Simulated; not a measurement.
# What PBEsol and HSE06 cost for Cd48PS47

The system is a supercell of composition Cd48PS47. A run at the HSE06 level (96 atoms, 1×1×1 shifted k mesh) finished in 3.3 min, on one NVIDIA GB200 GPU and 8 threads of an Arm Neoverse V2.

Cell: 96 atoms, edges of 12.371, 14.284 and 13.421 Å, angles of 90°, 24.70 Å³ per atom. Single point with forces, populations and analysis of states, run with an electronic-structure code. Settings: plane waves to 420 eV with PAW; a 1×1×1 shifted k mesh; spin-polarised; symmetry off. HSE06 took 3.3 min on one NVIDIA GB200 GPU and 8 threads of an Arm Neoverse V2. Result: largest force 0.386 eV/Å.

At one k point in this cell, the results of HSE06 may be off.

Starting cell: 96 atoms, edges of 12.371, 14.284 and 13.421 Å, angles of 90°, 24.70 Å³ per atom. Its atoms' positions may differ from those above. Relaxation of the atoms, computed with an electronic-structure code. Further output: populations. Settings: plane waves to 420 eV with PAW; a 1×1×1 shifted k mesh; spin-polarised; symmetry off. PBEsol took 13 s on one NVIDIA GB200 GPU and 8 threads of an Arm Neoverse V2. Result: gap 0.16 eV, net moment 1.00 μB.

The HSE06 run was launched with `dft run in.yaml --threads 8 --pin off --max-ram 118750MiB --runs-dir r --events-out ev --progress --plain --backend cuda --devices 0, --max-vram 170GiB`.

Times are wall-clock times, each measured once on a shared host, where other jobs can slow it. Other jobs may have used the GPU too. The times of the program are those of a development build of December 2026. With spin, its times can include a search for a lower state. Gaps lie between the cell's highest filled and lowest empty level on the k mesh. The results hold for the settings shown, and need not be converged.
